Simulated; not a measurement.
C3H11GaO2Si at 2 levels of theory: results, times and hardware

C3H11GaO2Si has 18 atoms, and is taken here with a charge of +1 and with spin multiplicity 2. A run at the r²SCANh-D3(BJ)/cc-pVTZ-DK level (381 basis functions) took 19 s, on one NVIDIA H100 GPU and 2 threads of an AMD EPYC 7R13 (Zen 3). Every run below took under a minute.

Neighbour distances include: Ga–C 2.03 Å, Si–O 1.63 Å, C–O 1.39 to 1.44 Å, C–C 1.51 Å. Single point with forces, run with an electronic-structure code. Settings: cc-pVTZ-DK (381 functions); restricted open-shell; density fitting. r²SCANh-D3(BJ) took 19 s on one NVIDIA H100 GPU and 2 threads of an AMD EPYC 7R13 (Zen 3). Result: energy −2505.06199 hartree.

Another geometry was used too. Neighbour distances include: Ga–C 1.93 Å, Si–O 1.61 Å, C–O 1.26 to 1.64 Å, C–C 1.41 Å. No bond of normal length joins C3H10GaO2Si and H, which come within 1.35 Å. The geometry need not be a minimum. Single point with forces, computed with an electronic-structure code. Settings: pcseg-2 (381 functions); unrestricted; density fitting. ωB97X-V took 11 s on one NVIDIA H100 GPU and 2 threads of an AMD EPYC 7R13 (Zen 3). Result: energy −2485.11561 hartree.

The r²SCANh-D3(BJ)/cc-pVTZ-DK run was launched with:
    dft run in.yaml --threads 2 --pin off --events-out ev --progress --plain --max-ram 22528MiB --backend cuda --devices 0, --max-vram 18GiB

Times are wall-clock times, each measured once on a host shared with other jobs, which makes it rough. Other jobs may have used the GPU too. The times of the program are those of a development build of December 2026. Unless noted, its times include a search for a lower state from other starts. The results hold for the settings shown, and need not be converged.
